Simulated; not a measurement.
C6H7F3: results and run times by method

C6H7F3 (SMILES FCC1=CC(F)C(F)C1) has 16 atoms, and is taken here as neutral and with spin multiplicity 1. A run at the CCSD(T)/def2-SVP level (161 basis functions) finished in 63 s, on 4 threads of an Arm Neoverse V2.

Neighbour distances: C–F 1.36 to 1.38 Å, C–C 1.34 to 1.53 Å, C–H 1.09 to 1.11 Å. Single points, run with an electronic-structure code. Each one ran with 4 threads of an Arm Neoverse V2.

Method   Basis                       Energy (hartree)  Correlation energy (hartree)  Wall time  Notes
MP2      def2-TZVPP (377 functions)  −531.50213        −1.71459                      10 s       9 frozen orbitals
CCSD(T)  def2-SVP (161 functions)    −530.60414        −1.44753                      63 s       9 frozen orbitals

No cost ratio is given, since the runs differ in settings.

Another geometry was used too. Neighbour distances: C–F 1.37 to 1.38 Å, C–C 1.33 to 1.55 Å, C–H 1.07 to 1.10 Å. Single point, run with an electronic-structure code. Settings: def2-SVP (161 functions); no search from other starts. r²SCAN-D4 took 2.1 s on 4 threads of an Arm Neoverse V2. Result: energy −531.67497 hartree.

The CCSD(T)/def2-SVP run was launched with:
    dft run input.yaml --threads 4 --pin off --max-ram 7830MiB --events-out events.jsonl --progress --plain --runs-dir runs

Each time is the wall time of a single run on a host shared with other jobs, which makes it rough. The times of the program are those of a development build of December 2026. Unless noted, its times include a search for a lower state from other starts. The results hold for the settings shown, and need not be converged.
